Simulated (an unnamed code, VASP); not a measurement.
MgSi14C16 at 3 levels of theory: results, times and hardware

The system is a supercell of composition MgSi14C16 with a charge of −2 per cell. A run at the PBE0 level (31 atoms, 1×1×1 k mesh) finished in 3.5 min in VASP, with 1 MPI rank on an Intel Xeon Platinum 8559C (Emerald Rapids).

Cell: 31 atoms, edges of 6.188, 6.188 and 10.129 Å, angles of 90°, 90° and 120°, 10.83 Å³ per atom. Single points with forces and stress, computed with VASP 6.6.1. Settings: plane waves to 520 eV with PAW (C, Mg, Si); a 1×1×1 k mesh; no spin polarisation.

Method  Largest force (eV/Å)  Wall time  Hardware                                                 Notes
PBE     0.024                 4.4 min    1 MPI rank, Intel Xeon Platinum 8481C (Sapphire Rapids)  also fields on a grid
PBE0    0.328                 3.5 min    1 MPI rank, Intel Xeon Platinum 8559C (Emerald Rapids)   PRECFOCK = Fast

No ratio is drawn from the two times, since the runs differ in hardware and settings. The time of PBE0 includes a first step with PBE, which took 72 s. A busy host probably lengthened the run of PBE.

Cell: 31 atoms, edges of 6.188, 6.188 and 10.129 Å, angles of 90°, 90° and 120°, 10.83 Å³ per atom. Its atoms' positions may differ from those above. Single points with forces, computed with the unnamed code. Settings: no spin polarisation. Each run used 8 threads of an Arm Neoverse V1.

Method  Basis                         k mesh         Gap (eV)  Largest force (eV/Å)
PBE     PAW (an earlier set), 420 eV  2×2×2 shifted  0.14      1.177
r²SCAN  PAW (an earlier set), 500 eV  1×1×1 shifted  0.48      0.296

Each step of the PBE0 run was launched with:
    mpirun -np 1 vasp_gam > vasp.out

Each time is the wall time of a single run on a host shared with other jobs, which makes it rough. The unnamed code was a development build of December 2026. Gaps lie between the cell's highest filled and lowest empty level on the k mesh. The 1×1×1 mesh is coarse, and a denser one would cost more. Results belong to these settings; their convergence is not shown here.
